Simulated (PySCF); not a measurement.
# Timings for C4H10AsB: ωB97X, PBE0 and more

C4H10AsB (SMILES BC1CCC[AsH]1) has 16 atoms, and is taken here as neutral and with spin multiplicity 1. An NMR calculation at the PBE0/pcSseg-1 level (176 basis functions) finished in 36 s in PySCF, on 1 thread of an Arm Neoverse V1.

Neighbour distances include: C–As 1.99 to 2.04 Å, C–C 1.52 to 1.53 Å, B–C 1.54 Å, As–H 1.52 Å. NMR calculations with field gradients, computed with PySCF 2.14.0 (with in-house routines). Settings: density fitting. Each one ran with 1 thread of an Arm Neoverse V1.

| Method | Basis | Mean C shielding (ppm) | Mean H shielding (ppm) | HOMO–LUMO gap (eV) | Wall time | Notes |
| --- | --- | --- | --- | --- | --- | --- |
| PBE0 | pcSseg-1 (176 functions) | 151.1 | 28.93 | 6.40 | 36 s | also fields on a grid |
| ωB97X | pcSseg-1 (176 functions) | 157.2 | 29.06 | 10.72 | 38 s | continuum solvent, water |
| ωB97X-D | 6-31G (92 functions) | 168.8 | 30.09 | 10.11 | 16 s |  |

No ratio to PBE0/pcSseg-1 is drawn for ωB97X/pcSseg-1 or ωB97X-D/6-31G, since the runs differ in settings.

Each time is the wall time of a single run on a shared host, where other jobs can slow it. Results belong to these settings; their convergence is not shown here.
